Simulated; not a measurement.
# What HF and r²SCAN cost for CH9N3Ti

CH9N3Ti has 14 atoms, and is taken here as neutral and with spin multiplicity 1. A run at the r²SCAN-D4/def2-SVP level (132 basis functions) finished in 4.8 s, on 2 threads of an Arm Neoverse V1. Every run below took under ten seconds.

Neighbour distances: Ti–N 1.88 to 2.28 Å, Ti–C 1.89 Å, N–H 1.02 to 1.03 Å, C–H 1.10 Å. Single points, run with an electronic-structure code. Hardware for each run: 2 threads of an Arm Neoverse V1.

| Method | Basis | Energy (hartree) | HOMO–LUMO gap (eV) | Wall time | Notes |
| --- | --- | --- | --- | --- | --- |
| r²SCAN-D4 | def2-SVP (132 functions) | −1056.87062 | 2.77 | 4.8 s | no search from other starts |
| HF | STO-3G (47 functions) | −1043.66630 | – | 0.36 s |  |

No cost ratio is given, since the runs differ in settings.

The r²SCAN-D4/def2-SVP run was launched with `dft run input.yaml --threads 2 --pin off --max-ram 6090MiB --events-out events.jsonl --progress --plain --runs-dir runs`.

Times are wall-clock times, each measured once on a shared host, where other jobs can slow it. The program was a development build of December 2026, and later builds may differ in speed. Unless noted, its times include a search for a lower state from other starts. Results belong to these settings; their convergence is not shown here.
